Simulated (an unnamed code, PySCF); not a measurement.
# C4H10AlClO: results and run times by method

C4H10AlClO (SMILES CCC(C)[O][AlH][Cl]) has 17 atoms, and is taken here as neutral and with spin multiplicity 1. A run at the CCSD(T)/def2-SVP level (156 basis functions) took 35 s in the unnamed code, on 4 threads of an Arm Neoverse V1.

Neighbour distances include: Al–Cl 2.11 Å, Al–O 1.67 Å, C–O 1.41 Å, C–C 1.53 Å. Single points, computed with the unnamed code. Each one ran with 4 threads of an Arm Neoverse V1.
- MP2 (def2-TZVPP, 379 functions; 15 frozen orbitals): 12 s; energy −935.01591 hartree, correlation energy −1.19934 hartree
- CCSD(T) (def2-SVP, 156 functions; 15 frozen orbitals): 35 s; energy −934.36866 hartree, correlation energy −1.05520 hartree

No cost ratio is given, since the runs differ in settings.

Another geometry was used too. Neighbour distances include: Al–Cl 2.03 Å, Al–O 1.64 Å, C–O 1.40 Å, C–C 1.52 to 1.53 Å. NMR calculation with field gradients, computed with PySCF 2.14.0 (with in-house routines). Settings: pcSseg-1 (183 functions); density fitting; PBE0. Result: mean C shielding 147.0 ppm, mean H shielding 29.90 ppm, HOMO–LUMO gap 7.51 eV.

Neighbour distances include: Al–Cl 2.03 Å, Al–O 1.64 Å, C–O 1.40 Å, C–C 1.52 to 1.53 Å. Single point, run with the unnamed code. Settings: def2-SVP (156 functions); no search from other starts. r²SCAN-D4 took 2.2 s on 4 threads of an Arm Neoverse V1. Result: energy −935.82920 hartree.

The CCSD(T)/def2-SVP run was launched with `dft run input.yaml --threads 4 --pin off --max-ram 7830MiB --events-out events.jsonl --progress --plain --runs-dir runs`.

Each time is the wall time of a single run on a shared host, where other jobs can slow it. The times of the unnamed code are those of a development build of December 2026. Unless noted, its times include a search for a lower state from other starts. Results belong to these settings; their convergence is not shown here.
